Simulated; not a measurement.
# The cost of calculations on C2H7B2FO2

C2H7B2FO2 (SMILES CCOBOBF) has 14 atoms, and is taken here as neutral and with spin multiplicity 1. A run at the CCSD(T)/def2-SVP level (133 basis functions) took 21 s, on 4 threads of an Arm Neoverse V1. Every run below took under a minute.

Neighbour distances include: C–O 1.43 Å, B–F 1.33 Å, B–O 1.34 to 1.38 Å, C–C 1.52 Å. Single points, computed with an electronic-structure code. Hardware for each run: 4 threads of an Arm Neoverse V1.

| Method | Basis | Energy (hartree) | Correlation energy (hartree) | HOMO–LUMO gap (eV) | Dipole (D) | Wall time | Notes |
| --- | --- | --- | --- | --- | --- | --- | --- |
| PBE0 | def2-SVPD (205 functions) | −379.92265 | – | 9.04 | 1.62 | 4.5 s | also forces |
| MP2 | def2-TZVPP (315 functions) | −379.96694 | −1.25453 | – | – | 6.0 s | 7 frozen orbitals |
| CCSD(T) | def2-SVP (133 functions) | −379.33920 | −1.07472 | – | – | 21 s | 7 frozen orbitals |

No ratio to PBE0/def2-SVPD is drawn for MP2/def2-TZVPP or CCSD(T)/def2-SVP, since the runs differ in settings.

Another geometry was used too. Neighbour distances include: C–O 1.42 Å, B–F 1.34 Å, B–O 1.30 to 1.34 Å, C–C 1.52 Å. Single point, computed with an electronic-structure code. Settings: def2-SVP (133 functions); no search from other starts. r²SCAN-D4 took 1.4 s on 4 threads of an Arm Neoverse V1. Result: energy −380.11944 hartree.

The CCSD(T)/def2-SVP run was launched with `dft run input.yaml --threads 4 --pin off --max-ram 7830MiB --events-out events.jsonl --progress --plain --runs-dir runs`.

Each time is the wall time of a single run on a shared host, where other jobs can slow it. The times of the program are those of a development build of December 2026. Unless noted, its times include a search for a lower state from other starts. Results belong to these settings; their convergence is not shown here.
